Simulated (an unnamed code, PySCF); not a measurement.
# B2O3 at 14 levels of theory: results, times and hardware

B2O3 (SMILES O=BOB=O) has 5 atoms, and is taken here as neutral and with spin multiplicity 1. A run at the CCSD(T)/def2-TZVPP level (155 basis functions) needed 4.7 s in the unnamed code, on 4 threads of an Arm Neoverse V2.

Neighbour distances: B–O 1.20 to 1.32 Å. Single points, computed with the unnamed code. Hardware for each run: 4 threads of an Arm Neoverse V2.

| Method | Basis | Energy (hartree) | Correlation energy (hartree) | HOMO–LUMO gap (eV) | Dipole (D) | Wall time | Notes |
| --- | --- | --- | --- | --- | --- | --- | --- |
| BLYP-D4 | def2-TZVPP (155 functions) | −275.63006 | – | 6.43 | – | 0.60 s |  |
| revPBE-D4 | def2-TZVPP (155 functions) | −275.57472 | – | 6.57 | – | 0.60 s |  |
| B97M-V | def2-TZVPP (155 functions) | −275.60796 | – | 7.12 | – | 1.9 s |  |
| r²SCAN-D4 | def2-TZVPP (155 functions) | −275.51073 | – | 7.35 | 1.25 | 1.4 s | also forces |
| CAM-B3LYP-D4 | def2-TZVPP (155 functions) | −275.55872 | – | 11.21 | – | 0.85 s |  |
| HSE06-D4 | def2-TZVPP (155 functions) | −275.32852 | – | 8.18 | – | 0.80 s |  |
| PBE0-D4 | def2-TZVPP (155 functions) | −275.34119 | – | 8.96 | – | 0.65 s |  |
| B2PLYP | def2-TZVPP (155 functions) | −275.47598 | – | – | – | 1.4 s | 5 frozen orbitals |
| MP2 | def2-QZVPP (285 functions) | −275.18625 | −0.92349 | – | – | 3.3 s | 5 frozen orbitals |
| RPA@PBE | def2-TZVPP (155 functions) | −275.47758 | −1.28329 | – | – | 1.4 s | 5 frozen orbitals |
| CCSD(T) | def2-TZVPP (155 functions) | −275.13660 | −0.88743 | – | – | 4.7 s | 5 frozen orbitals |

On like hardware and at like settings, B2PLYP/def2-TZVPP took about 0.71 times as long as B97M-V/def2-TZVPP, RPA@PBE/def2-TZVPP about 0.74 times and CCSD(T)/def2-TZVPP about 2.5 times. A ratio under one can come from fewer iterations or a quieter host. No ratio to B97M-V/def2-TZVPP is drawn for the other higher levels, because of different settings or a very short run.

Another geometry was used too. Neighbour distances: B–O 1.19 to 1.29 Å. Single points, computed with PySCF 2.14.0. Settings: 6-311+G** (110 functions). Hardware for each run: 1 thread of an Intel Xeon at 2.7 GHz.

| Method | Energy (hartree) | Correlation energy (hartree) | HOMO–LUMO gap (eV) | Dipole (D) | Notes |
| --- | --- | --- | --- | --- | --- |
| PBE | −275.30523 | – | 6.63 | 0.02 |  |
| r²SCAN | −275.47211 | – | 7.46 | 0.03 |  |
| PBE0 | −275.30041 | – | 8.92 | 0.03 |  |
| B2PLYP | −275.40071 | – | – | – | 5 frozen orbitals |
| CCSD(T) | −274.96787 | −0.75891 | – | – | 5 frozen orbitals |

The CCSD(T)/def2-TZVPP run was launched with `dft run in.yaml --threads 4 --pin off --events-out ev --progress --plain --max-ram 10444MiB`.

Times are wall-clock times, each measured once on a host shared with other jobs, which makes it rough. The unnamed code was a development build of December 2026, and later builds may differ in speed. Unless noted, its times include a search for a lower state from other starts. Results belong to these settings; their convergence is not shown here.
